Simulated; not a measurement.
# Timings for C2H12GeSi2: r²SCAN, CCSD(T) and more

C2H12GeSi2 (SMILES C[SiH2][CH]([SiH3])[GeH3]) has 17 atoms, and is taken here as neutral and with spin multiplicity 1. A run at the CCSD(T)/def2-SVP level (156 basis functions) finished in 2.6 min, on 2 threads of an AMD EPYC (Zen 3). Every run below took under five minutes.

Neighbour distances include: Ge–C 1.97 Å, Si–C 1.88 to 1.89 Å, Ge–H 1.54 Å, Si–H 1.50 Å. Single points, run with an electronic-structure code. Each one ran with 2 threads of an AMD EPYC (Zen 3).

| Method | Basis | Energy (hartree) | Correlation energy (hartree) | Wall time | Notes |
| --- | --- | --- | --- | --- | --- |
| MP2 | def2-TZVPP (362 functions) | −2736.89946 | −0.88297 | 69 s | 21 frozen orbitals |
| CCSD(T) | def2-SVP (156 functions) | −2736.29470 | −0.83538 | 2.6 min | 21 frozen orbitals |

No ratio is drawn from the two times, since the runs differ in settings.

Another geometry was used too. Neighbour distances include: Ge–C 1.97 Å, Si–C 1.89 to 1.90 Å, Ge–H 1.50 Å, Si–H 1.47 Å. Single point, run with an electronic-structure code. Settings: def2-SVP (156 functions); no search from other starts. r²SCAN-D4 took 10 s on 2 threads of an AMD EPYC (Zen 3). Result: energy −2738.80836 hartree, HOMO–LUMO gap 7.55 eV.

The CCSD(T)/def2-SVP run was launched with `dft run input.yaml --threads 2 --pin off --max-ram 5220MiB --events-out events.jsonl --progress --plain --runs-dir runs`.

Each time is the wall time of a single run on a shared host, where other jobs can slow it. The times of the program are those of a development build of December 2026. Unless noted, its times include a search for a lower state from other starts. Results belong to these settings; their convergence is not shown here.
